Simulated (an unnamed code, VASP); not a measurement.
# The cost of calculations on BeS2

The system is a crystal of composition BeS2. A run at the HSE06 level (6 atoms, 4×4×4 k mesh) needed 9.6 min in the unnamed code, on 1 thread of an Intel Xeon at 2.7 GHz.

Cell: 6 atoms, space group P-42_1m, edges of 4.676, 4.676 and 5.891 Å, angles of 90°, 21.47 Å³ per atom. Single points, computed with the unnamed code. Settings: no spin polarisation. Each run used 1 thread of an Intel Xeon at 2.7 GHz.
- PBE (plane waves to 420 eV with PAW; 6×6×6 mesh; started from an earlier run; also bands on a path): 24 s; gap 2.41 eV
- r²SCAN (plane waves to 500 eV with PAW; 6×6×6 mesh; also forces and stress): 24 s; gap 2.70 eV, pressure −0.8 GPa, largest force 0.169 eV/Å
- HSE06 (plane waves to 420 eV with PAW; 4×4×4 mesh; also forces, stress, bands on a path, DOS, populations and fields on a grid): 9.6 min; gap 3.49 eV, pressure −1.3 GPa, largest force 0.348 eV/Å

No ratio to PBE is drawn for r²SCAN or HSE06, since the runs differ in settings.

The cell is the same as above. Single points with forces and stress, computed with VASP 6.6.1. Settings: no spin polarisation.
- PBE (plane waves to 520 eV with PAW (Be, S); 6×6×6 mesh): gap 2.44 eV, pressure −0.2 GPa, largest force 0.098 eV/Å
- r²SCAN (plane waves to 660 eV with PAW (Be, S); 6×6×6 mesh): gap 2.72 eV, pressure −0.9 GPa, largest force 0.272 eV/Å
- HSE06 (plane waves to 520 eV with PAW (Be, S); 4×4×4 mesh; also fields on a grid): gap 3.52 eV, pressure −1.6 GPa, largest force 0.481 eV/Å

The HSE06 (unnamed code) run was launched with `dft run input.yaml --threads 1 --pin off --max-ram 2560MiB --backend cpu --events-out ev --progress --plain --runs-dir out`.

Each time is the wall time of a single run on a host shared with other jobs, which makes it rough. The times of the unnamed code are those of a development build of December 2026. Gaps are read on the k mesh, which can miss the band edges. The results hold for the settings shown, and need not be converged.
